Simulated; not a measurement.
# P4: results and run times by method

P4 has 4 atoms, and is taken here as neutral and with spin multiplicity 1. A run at the CCSD(T)/def2-TZVPPD level (192 basis functions) finished in 9.0 s, on 4 threads of an Arm Neoverse V1, building on an earlier run. Every run below took under ten seconds.

Neighbour distances: P–P 2.17 to 2.22 Å. Single points, run with an electronic-structure code. Settings: no search from other starts; started from an earlier run. Each one ran with 4 threads of an Arm Neoverse V1.
- PBE-D4 (def2-TZVPD, 172 functions): 1.4 s; energy −1364.86726 hartree, HOMO–LUMO gap 1.44 eV
- r²SCAN-D4 (def2-TZVPD, 172 functions): 3.1 s; energy −1365.36836 hartree, HOMO–LUMO gap 1.65 eV
- PBE0-D4 (def2-TZVPD, 172 functions): 2.0 s; energy −1364.96087 hartree, HOMO–LUMO gap 3.02 eV
- CCSD(T) (def2-TZVPPD, 192 functions; 20 frozen orbitals): 9.0 s; energy −1363.63361 hartree, correlation energy −0.66532 hartree

No ratio to PBE-D4/def2-TZVPD is drawn for r²SCAN-D4/def2-TZVPD, PBE0-D4/def2-TZVPD or CCSD(T)/def2-TZVPPD, because of different settings or a start from an earlier run.

The CCSD(T)/def2-TZVPPD run was launched with `dft run in.yaml --threads 4 --pin off --events-out ev --progress --plain --max-ram 3916MiB`.

Each time is the wall time of a single run on a shared host, where other jobs can slow it. The times of the program are those of a development build of December 2026. The results hold for the settings shown, and need not be converged.
